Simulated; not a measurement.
# The cost of calculations on C2H8OSSi

C2H8OSSi has 13 atoms, and is taken here with a charge of +1 and with spin multiplicity 2. A run at the B2PLYP/6-31++G** level (146 basis functions) took 8.5 s, on 4 threads of an Arm Neoverse V2. Every run below took under a minute.

Neighbour distances include: Si–S 2.13 Å, C–S 1.84 Å, Si–C 1.87 Å, C–O 1.39 Å. Single points, run with an electronic-structure code. Each one ran with 4 threads of an Arm Neoverse V2.
- B97M-V (x2c-TZVPPall, 289 functions; unrestricted; also forces): 31 s; energy −845.27690 hartree
- r²SCAN0 (def2-mTZVP, 130 functions; restricted open-shell; also forces): 8.0 s; energy −843.50076 hartree
- B2PLYP (6-31++G**, 146 functions; 13 frozen orbitals; unrestricted): 8.5 s; energy −843.16077 hartree

No ratio to B97M-V/x2c-TZVPPall is drawn for r²SCAN0/def2-mTZVP or B2PLYP/6-31++G**, since the runs differ in settings.

The B2PLYP/6-31++G** run was launched with `dft run in.yaml --threads 4 --pin off --events-out ev --progress --plain --max-ram 10444MiB`.

Times are wall-clock times, each measured once on a host shared with other jobs, which makes it rough. The program was a development build of December 2026, and later builds may differ in speed. Unless noted, its times include a search for a lower state from other starts. The results hold for the settings shown, and need not be converged.
